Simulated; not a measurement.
Sn23H32 at 3 levels of theory: results, times and hardware

Sn23H32 has 55 atoms, and is taken here with a charge of −1 and with spin multiplicity 2. A run at the PBE0-D4/def2-TZVP level (1342 basis functions) finished in 33 s, on one NVIDIA H100 GPU and 11 threads of an AMD EPYC 7R13 (Zen 3). Every run below took under a minute.

Neighbour distances: Sn–Sn 2.81 to 2.92 Å, Sn–H 1.74 to 1.99 Å. Single points, run with an electronic-structure code. Settings: def2-TZVP (1342 functions); unrestricted; no search from other starts; density fitting; core potential. Each one ran with one NVIDIA H100 GPU and 11 threads of an AMD EPYC 7R13 (Zen 3).

Method     Energy (hartree)  Wall time  Notes
PBE-D4     −4948.77228       16 s       started from an earlier run
r²SCAN-D4  −4950.66031       17 s       started from an earlier run
PBE0-D4    −4949.01757       33 s

No ratio to PBE-D4 is drawn for r²SCAN-D4 or PBE0-D4, because of different settings or a start from an earlier run.

The PBE0-D4 run was launched with:
    dft run in.yaml --threads 11 --pin off --events-out ev --progress --plain --max-ram 174080MiB --backend cuda --devices 0, --max-vram 75GiB

Times are wall-clock times, each measured once on a host shared with other jobs, which makes it rough. The times of the program are those of a development build of December 2026. The results hold for the settings shown, and need not be converged.
